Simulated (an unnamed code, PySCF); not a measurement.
# Timings for BSi3NH10: r²SCAN, CCSD(T) and more

BSi3NH10 (SMILES BN[SiH2][SiH2][SiH3]) has 15 atoms, and is taken here as neutral and with spin multiplicity 1. A run at the CCSD(T)/def2-SVP level (132 basis functions) took 10 s in the unnamed code, on 4 threads of an Arm Neoverse V1.

Neighbour distances include: Si–Si 2.34 to 2.35 Å, Si–N 1.77 Å, B–N 1.40 Å, Si–H 1.49 to 1.50 Å. Single points, run with the unnamed code. Each run used 4 threads of an Arm Neoverse V1.
- MP2 (def2-TZVPP, 328 functions; 17 frozen orbitals): 7.5 s; energy −952.56161 hartree, correlation energy −0.69466 hartree
- CCSD(T) (def2-SVP, 132 functions; 17 frozen orbitals): 10 s; energy −952.12781 hartree, correlation energy −0.66278 hartree

No ratio is drawn from the two times, since the runs differ in settings.

Another geometry was used too. Neighbour distances include: Si–Si 2.31 to 2.32 Å, Si–N 1.75 Å, B–N 1.39 Å, Si–H 1.46 to 1.48 Å. NMR calculation with field gradients and fields on a grid, computed with PySCF 2.14.0 (with in-house routines). Settings: pcSseg-1 (156 functions); density fitting; PBE0. Result: mean H shielding 27.43 ppm, HOMO–LUMO gap 7.61 eV.

Neighbour distances include: Si–Si 2.31 to 2.32 Å, Si–N 1.75 Å, B–N 1.39 Å, Si–H 1.46 to 1.48 Å. Single point, run with the unnamed code. Settings: def2-SVP (132 functions); no search from other starts. r²SCAN-D4 took 1.8 s on 4 threads of an Arm Neoverse V1. Result: energy −953.65830 hartree.

The CCSD(T)/def2-SVP run was launched with `dft run input.yaml --threads 4 --pin off --max-ram 7830MiB --events-out events.jsonl --progress --plain --runs-dir runs`.

Times are wall-clock times, each measured once on a shared host, where other jobs can slow it. The unnamed code was a development build of December 2026, and later builds may differ in speed. Unless noted, its times include a search for a lower state from other starts. Results belong to these settings; their convergence is not shown here.
